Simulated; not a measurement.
The cost of calculations on C3H6FNa

C3H6FNa has 11 atoms, and is taken here as neutral and with spin multiplicity 3, which need not be its ground state. A run at the PBE0/def2-TZVPD level (240 basis functions) finished in 12 s, on 2 threads of an Arm Neoverse V2. Every run below took under a minute.

Neighbour distances: Na–F 1.93 Å, Na–C 2.79 to 2.80 Å, C–C 1.34 to 1.49 Å, C–H 1.09 to 1.12 Å. Single point, computed with an electronic-structure code. Settings: def2-TZVPD (240 functions); unrestricted. PBE0 took 12 s on 2 threads of an Arm Neoverse V2. Result: energy −379.68169 hartree.

Another geometry was used too. Neighbour distances: Na–F 1.94 Å, Na–C 2.77 Å, C–C 1.35 to 1.49 Å, C–H 1.10 to 1.13 Å. Single point, run with an electronic-structure code. Settings: def2-SVP (101 functions); unrestricted; no search from other starts. r²SCAN-D4 took 3.3 s on 2 threads of an Arm Neoverse V2. Result: energy −379.57246 hartree.

The PBE0/def2-TZVPD run was launched with:
    dft run input.yaml --threads 2 --pin off --max-ram 4350MiB --events-out events.jsonl --progress --plain --runs-dir runs

Times are wall-clock times, each measured once on a host shared with other jobs, which makes it rough. The times of the program are those of a development build of December 2026. Unless noted, its times include a search for a lower state from other starts. Results belong to these settings; their convergence is not shown here.
